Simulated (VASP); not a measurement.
# NdZn at 2 levels of theory: results, times and hardware

The system is a crystal of composition NdZn. A run at the r²SCAN level (2 atoms, 8×8×8 k mesh) needed 13 min in VASP, with 1 MPI rank on an AMD EPYC (Zen 3).

Cell: 2 atoms, space group Pm-3m, edges of 3.657 Å, angles of 90°, 24.45 Å³ per atom. Single points with populations, computed with VASP 6.6.1. Settings: an 8×8×8 k mesh; spin-polarised.

| Method | Basis | Gap (eV) | Pressure (GPa) | Net moment (μB) | Wall time | Hardware | Notes |
| --- | --- | --- | --- | --- | --- | --- | --- |
| PBE+U | PAW (Nd, Zn), 600 eV | none | 4.7 | 4.01 | 2.8 min | 1 MPI rank, Intel Xeon Platinum 8375C (Ice Lake) | U = 4 eV on Nd |
| r²SCAN | PAW (Nd, Zn), 800 eV | none | 2.3 | 3.99 | 13 min | 1 MPI rank, AMD EPYC (Zen 3) |  |

No ratio is drawn from the two times, since the runs differ in hardware and settings. The time of r²SCAN includes a first step with PBE, which took 3.3 min.

Each step of the r²SCAN run was launched with `mpirun -np 1 vasp_std > vasp.out`.

Times are wall-clock times, each measured once on a shared host, where other jobs can slow it. Some runs may not have reached the lowest state. Results belong to these settings; their convergence is not shown here.
